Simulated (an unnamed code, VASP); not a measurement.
# What HSE06 cost for Cd8S8

The system is a slab of composition Cd8S8. A run at the HSE06 level (16 atoms, 3×4×1 k mesh) needed 13 s in the unnamed code, on one NVIDIA GB200 GPU and 8 threads of an Arm Neoverse V2.

Cell: 16 atoms, edges of 6.711, 4.124 and 24.904 Å, angles of 90°. Single points with forces, populations and analysis of states, run with the unnamed code. Settings: a 3×4×1 k mesh; no spin polarisation. Each run used one NVIDIA GB200 GPU and 8 threads of an Arm Neoverse V2.
- r²SCAN (plane waves to 500 eV with PAW): 2.5 s; gap 1.82 eV, largest force 0.157 eV/Å
- HSE06 (plane waves to 420 eV with PAW): 13 s; gap 2.38 eV, largest force 0.159 eV/Å

No ratio is drawn from the two times, since the runs differ in settings.

The cell is the same as above. Single points with forces and stress, run with VASP 6.6.1. Settings: plane waves to 520 eV with PAW (Cd, S); no spin polarisation. Each one ran with 1 MPI rank on an Intel Xeon 6975P-C (Granite Rapids).
- PBEsol (4×6×1 mesh): gap 1.35 eV, largest force 0.071 eV/Å
- r²SCAN (3×4×1 mesh; also fields on a grid): gap 1.82 eV, largest force 0.221 eV/Å

Another structure of this composition, at the start: 16 atoms, edges of 4.164, 6.766 and 27.020 Å, angles of 90°. Relaxation of the atoms, computed with the unnamed code. Further output: fields on a grid. Settings: plane waves to 500 eV with PAW; a 7×4×1 k mesh; no spin polarisation. r²SCAN took 16 min on 2 threads of an Arm Neoverse V2. Result: gap 1.79 eV.

The HSE06 run was launched with `dft run in.yaml --threads 8 --pin off --max-ram 118750MiB --runs-dir r --events-out ev --progress --plain --backend cuda --devices 0, --max-vram 170GiB`.

Times are wall-clock times, each measured once on a shared host, where other jobs can slow it. Other jobs may have used the GPU too. The unnamed code was a development build of December 2026, and later builds may differ in speed. Gaps lie between the cell's highest filled and lowest empty level on the k mesh. Results belong to these settings; their convergence is not shown here.
